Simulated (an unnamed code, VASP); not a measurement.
# The cost of calculations on HfO2

The system is a crystal of composition HfO2. A relaxation of cell and atoms at the r²SCAN+rVV10 level (6 atoms, 6×6×8 k mesh) needed 40 min in VASP, with 1 MPI rank on an Intel Xeon (Emerald Rapids).

Starting cell: 6 atoms, space group P4_2/mnm, edges of 4.829, 4.831 and 3.210 Å, angles of 90°, 12.48 Å³ per atom. Relaxation of cell and atoms, computed with VASP 6.6.1. Settings: plane waves to 660 eV with PAW (Hf_pv, O); a 6×6×8 k mesh; no spin polarisation. r²SCAN+rVV10 took 40 min with 1 MPI rank on an Intel Xeon (Emerald Rapids). Result: relaxed volume 12.31 Å³/atom, gap 4.53 eV.

The time of r²SCAN+rVV10 includes a first relaxation with PBE, which took 7.3 min.

Starting cell: 6 atoms, space group P1, edges of 4.752, 4.803 and 3.216 Å, angles of 89.9°, 88.4° and 89.6°, 12.23 Å³ per atom. Relaxation of cell and atoms, run with the unnamed code. Settings: plane waves to 420 eV with PAW; a 4×4×6 k mesh; no spin polarisation; PBEsol. Result: relaxed volume 12.48 Å³/atom, gap 3.89 eV.

Each step of the r²SCAN+rVV10 run was launched with `mpirun -np 1 vasp_std > vasp.out`.

Each time is the wall time of a single run on a shared host, where other jobs can slow it. The unnamed code was a development build of December 2026. Gaps are read on the k mesh, which can miss the band edges. Results belong to these settings; their convergence is not shown here.
